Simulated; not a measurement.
# How long does CCSD(T) take for ZrTe2?

ZrTe2 has 3 atoms, and is taken here as neutral and with spin multiplicity 1. A run at the CCSD(T)/def2-TZVPP level (156 basis functions) needed 17 s, on 4 threads of an Arm Neoverse V1, building on an earlier run.

Neighbour distances: Zr–Te 2.57 Å. Single points, run with an electronic-structure code. Settings: no search from other starts. Each run used 4 threads of an Arm Neoverse V1.

| Method | Basis | Energy (hartree) | Correlation energy (hartree) | HOMO–LUMO gap (eV) | Wall time | Notes |
| --- | --- | --- | --- | --- | --- | --- |
| PBE-D4 | def2-TZVP (140 functions) | −583.17262 | – | 0.84 | 1.4 s | core potential; started from an earlier run |
| r²SCAN-D4 | def2-TZVP (140 functions) | −583.39319 | – | 1.25 | 3.5 s | core potential; started from an earlier run |
| HF | STO-3G (81 functions) | −16597.56899 | – | 7.57 | 1.1 s |  |
| HSE06-D4 | def2-TZVP (140 functions) | −583.16743 | – | 1.73 | 2.2 s | core potential; started from an earlier run |
| PBE0-D4 | def2-TZVP (140 functions) | −583.17046 | – | 2.47 | 2.1 s | core potential; started from an earlier run |
| ωB97M-V | def2-TZVP (140 functions) | −583.00052 | – | 5.71 | 8.0 s | core potential; started from an earlier run |
| MP2 | def2-TZVP (140 functions) | −581.81721 | −1.24217 | – | 2.3 s | 8 frozen orbitals; core potential; started from an earlier run |
| RPA@PBE | def2-TZVP (140 functions) | −582.10779 | −1.58267 | – | 4.0 s | 8 frozen orbitals; core potential; started from an earlier run |
| CCSD(T) | def2-TZVPP (156 functions) | −581.83287 | −1.25600 | – | 17 s | 8 frozen orbitals; core potential; started from an earlier run |

No ratio to PBE-D4/def2-TZVP is drawn for the higher levels, because of different settings or a start from an earlier run.

The CCSD(T)/def2-TZVPP run was launched with `dft run in.yaml --threads 4 --pin off --events-out ev --progress --plain --max-ram 3916MiB`.

Times are wall-clock times, each measured once on a host shared with other jobs, which makes it rough. The program was a development build of December 2026, and later builds may differ in speed. Results belong to these settings; their convergence is not shown here.
